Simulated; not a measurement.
# The cost of calculations on GeP4Te2

The system is a crystal of composition GeP4Te2. A relaxation of cell and atoms at the r²SCAN+rVV10 level (7 atoms, 6×6×6 k mesh) finished in 3.0 min, on 4 threads of an Arm Neoverse V2. Every run below took under five minutes.

Starting cell: 7 atoms, space group I-42m, edges of 6.711 Å, angles of 135°, 135° and 65.5°, 21.25 Å³ per atom. Relaxation of cell and atoms, computed with an electronic-structure code. Settings: plane waves to 500 eV with PAW; a 6×6×6 k mesh; no spin polarisation. r²SCAN+rVV10 took 3.0 min on 4 threads of an Arm Neoverse V2. Result: relaxed volume 21.86 Å³/atom, no gap.

Starting cell: 7 atoms, space group I-42m, edges of 7.248 Å, angles of 131.3°, 131.3° and 71.4°, 30.08 Å³ per atom. Relaxation of cell and atoms, run with an electronic-structure code. Further output: fields on a grid. Settings: plane waves to 420 eV with PAW; a 6×6×6 k mesh; no spin polarisation. PBEsol took 93 s on 4 threads of an Arm Neoverse V2. Result: relaxed volume 21.25 Å³/atom, no gap.

The r²SCAN+rVV10 run was launched with `dft run input.yaml --threads 4 --pin off --max-ram 4608MiB --backend cpu --events-out ev --progress --plain --runs-dir out`.

Times are wall-clock times, each measured once on a host shared with other jobs, which makes it rough. The times of the program are those of a development build of December 2026. The results hold for the settings shown, and need not be converged.
